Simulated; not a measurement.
Timings for C2H4F3N: LDA, CCSD(T) and more

C2H4F3N (SMILES CNC(F)(F)F) has 10 atoms, and is taken here as neutral and with spin multiplicity 1. A run at the CCSD(T)/def2-TZVPP level (242 basis functions) finished in 2.6 min, on 4 threads of an Intel Xeon Platinum 8259CL (Cascade Lake). Every run below took under five minutes.

Neighbour distances: C–F 1.33 to 1.36 Å, C–N 1.39 to 1.45 Å, N–H 1.01 Å, C–H 1.09 to 1.10 Å. Single points, run with an electronic-structure code. Hardware for each run: 4 threads of an Intel Xeon Platinum 8259CL (Cascade Lake).

Method        Basis                       Energy (hartree)  Correlation energy (hartree)  HOMO–LUMO gap (eV)  Dipole (D)  Wall time  Notes
LDA           def2-TZVPP (242 functions)  −430.04818        –                             6.68                –           1.8 s
revPBE-D4     def2-TZVPP (242 functions)  −432.97822        –                             6.66                –           2.4 s
B97M-V        def2-TZVPP (242 functions)  −432.98649        –                             7.40                –           7.0 s
r²SCAN-D4     def2-TZVPP (242 functions)  −432.90876        –                             7.82                2.61        4.7 s      also forces
CAM-B3LYP-D4  def2-TZVPP (242 functions)  −432.98059        –                             11.29               –           4.1 s
HSE06-D4      def2-TZVPP (242 functions)  −432.65116        –                             8.29                –           4.2 s
PBE0-D4       def2-TZVPP (242 functions)  −432.67051        –                             9.07                –           4.1 s
PBE-QIDH      def2-TZVPP (242 functions)  −432.61180        –                             –                   –           7.0 s      6 frozen orbitals
MP2           def2-QZVPP (462 functions)  −432.44651        −1.39424                      –                   –           25 s       6 frozen orbitals
RPA@PBE       def2-TZVPP (242 functions)  −432.93004        −1.96903                      –                   –           6.5 s      6 frozen orbitals
CCSD(T)       def2-TZVPP (242 functions)  −432.38324        −1.34987                      –                   –           2.6 min    6 frozen orbitals

At the same numerical settings on the same kind of machine, PBE-QIDH/def2-TZVPP took about 3.9 times as long as LDA/def2-TZVPP, RPA@PBE/def2-TZVPP about 3.6 times and CCSD(T)/def2-TZVPP about 85 times. No ratio to LDA/def2-TZVPP is drawn for r²SCAN-D4/def2-TZVPP or MP2/def2-QZVPP, since the runs differ in settings.

The CCSD(T)/def2-TZVPP run was launched with:
    dft run in.yaml --threads 4 --pin off --events-out ev --progress --plain --max-ram 10444MiB

Times are wall-clock times, each measured once on a host shared with other jobs, which makes it rough. The program was a development build of December 2026, and later builds may differ in speed. Unless noted, its times include a search for a lower state from other starts. Results belong to these settings; their convergence is not shown here.
